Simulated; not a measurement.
What PBE and CCSD(T) cost for C3H8O

C3H8O has 12 atoms, and is taken here as neutral and with spin multiplicity 1. A run at the CCSD(T)/def2-TZVPP level (236 basis functions) took 62 s, on 4 threads of a virtual AMD Turin. Every run below took under five minutes.

Neighbour distances: C–C 1.33 to 1.49 Å, O–H 0.96 to 0.97 Å, C–H 1.08 to 1.09 Å. No bond of normal length joins H2O and C3H6, which come within 2.41 Å. The geometry need not be a minimum. Single points, run with an electronic-structure code. Hardware for each run: 4 threads of a virtual AMD Turin.

Method     Basis                       Energy (hartree)  Correlation energy (hartree)  HOMO–LUMO gap (eV)  Wall time  Notes
LDA        def2-TZVPP (236 functions)  −192.72537        –                             –                   1.2 s
PBE-D4     def2-TZVPP (236 functions)  −194.16996        –                             –                   1.7 s
B97M-V     def2-TZVPP (236 functions)  −194.39428        –                             –                   3.9 s
r²SCAN-D4  def2-TZVPP (236 functions)  −194.30139        –                             –                   2.6 s
HF         STO-3G (28 functions)       −190.62276        –                             –                   0.20 s
B3LYP-D4   def2-TZVPP (236 functions)  −194.43953        –                             –                   1.7 s
PBE0-D4    def2-TZVPP (236 functions)  −194.18905        –                             7.79                1.8 s
ωB97M-V    def2-TZVPP (236 functions)  −194.31705        –                             –                   4.2 s
PBE-QIDH   def2-TZVPP (236 functions)  −194.15797        –                             –                   3.7 s      4 frozen orbitals
MP2        def2-QZVPP (468 functions)  −194.01984        −0.82691                      –                   14 s       4 frozen orbitals
RPA@PBE    def2-TZVPP (236 functions)  −194.41736        −1.27078                      –                   3.3 s      4 frozen orbitals
CCSD(T)    def2-TZVPP (236 functions)  −194.02645        −0.84307                      –                   62 s       4 frozen orbitals

With matching settings and hardware, PBE-QIDH/def2-TZVPP took about as long as B97M-V/def2-TZVPP, RPA@PBE/def2-TZVPP about 0.85 times as long and CCSD(T)/def2-TZVPP about 16 times as long. A ratio under one can come from fewer iterations or a quieter host. No ratio to B97M-V/def2-TZVPP is drawn for MP2/def2-QZVPP, since the runs differ in settings.

The CCSD(T)/def2-TZVPP run was launched with:
    dft run in.yaml --threads 4 --pin off --events-out ev --progress --plain --max-ram 9574MiB

Times are wall-clock times, each measured once on a host shared with other jobs, which makes it rough. The times of the program are those of a development build of December 2026. Unless noted, its times include a search for a lower state from other starts. The results hold for the settings shown, and need not be converged.
